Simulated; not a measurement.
SiNO: results and run times by method

SiNO (SMILES N1=[Si-]O1) has 3 atoms, and is taken here with a charge of −1 and with spin multiplicity 1. A run at the CCSD(T)/def2-TZVPPD level (125 basis functions) took 8.1 s, on 1 thread of an Arm Neoverse V1. Every run below took under ten seconds.

Neighbour distances: Si–O 1.71 Å, Si–N 1.66 Å, N–O 1.59 Å. Single points, computed with an electronic-structure code. Each run used 1 thread of an Arm Neoverse V1.

Method     Basis                     Energy (hartree)  Wall time  Notes
r²SCAN-D4  def2-SVPD (67 functions)  −419.12134        1.3 s      no search from other starts
HF         STO-3G (19 functions)     −412.88438        0.08 s

No ratio is drawn from the two times, since the runs differ in settings.

Another geometry was used too. Neighbour distances: Si–O 1.72 Å, Si–N 1.67 Å, N–O 1.66 Å. Single point, computed with an electronic-structure code. Settings: def2-TZVPPD (125 functions). CCSD(T) (7 frozen orbitals) took 8.1 s on 1 thread of an Arm Neoverse V1. Result: energy −418.80225 hartree, correlation energy −0.60609 hartree.

Another geometry was used too. Neighbour distances: Si–O 1.73 Å, Si–N 1.76 Å, N–O 1.39 Å. Single point, run with an electronic-structure code. Settings: def2-TZVPD (120 functions); no search from other starts. PBE0 took 3.3 s on 1 thread of an AMD EPYC (Zen 3). Result: energy −419.18379 hartree.

The CCSD(T)/def2-TZVPPD run was launched with:
    dft run input.yaml --threads 1 --pin off --max-ram 2610MiB --events-out events.jsonl --progress --plain --runs-dir runs

Each time is the wall time of a single run on a host shared with other jobs, which makes it rough. The program was a development build of December 2026, and later builds may differ in speed. Unless noted, its times include a search for a lower state from other starts. The results hold for the settings shown, and need not be converged.
